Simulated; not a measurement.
NaSiH2: results and run times by method

NaSiH2 has 4 atoms, and is taken here with a charge of +1 and with spin multiplicity 1. A run at the CCSD(T)/def2-TZVPP level (102 basis functions) took 2.5 s, on 2 threads of an Arm Neoverse V2. Every run below took under a minute.

Neighbour distances: Na–Si 3.11 Å, H–H 0.75 Å. No bond of normal length joins NaSi and H2, which come within 2.56 Å. Single points, run with an electronic-structure code. Settings: def2-TZVPP (102 functions). Each run used 2 threads of an Arm Neoverse V2.

Method     Energy (hartree)  Correlation energy (hartree)  HOMO–LUMO gap (eV)  Wall time  Notes
PBE-D4     −452.35943        –                             –                   2.2 s
r²SCAN-D4  −452.55895        –                             –                   1.7 s
B3LYP-D4   −452.67481        –                             –                   1.1 s
PBE0-D4    −452.40132        –                             1.89                0.95 s
ωB97M-V    −452.59423        –                             –                   10 s
CCSD(T)    −451.94186        −0.30661                      –                   2.5 s      6 frozen orbitals

On like hardware and at like settings, r²SCAN-D4 took about 0.77 times as long as PBE-D4, ωB97M-V about 4.5 times and CCSD(T) about 1.1 times. A ratio under one can come from fewer iterations or a quieter host. No ratio to PBE-D4 is drawn for PBE0-D4, because of a very short run.

The CCSD(T) run was launched with:
    dft run in.yaml --threads 2 --pin off --events-out ev --progress --plain --max-ram 4352MiB

Times are wall-clock times, each measured once on a shared host, where other jobs can slow it. The program was a development build of December 2026, and later builds may differ in speed. Unless noted, its times include a search for a lower state from other starts. Results belong to these settings; their convergence is not shown here.
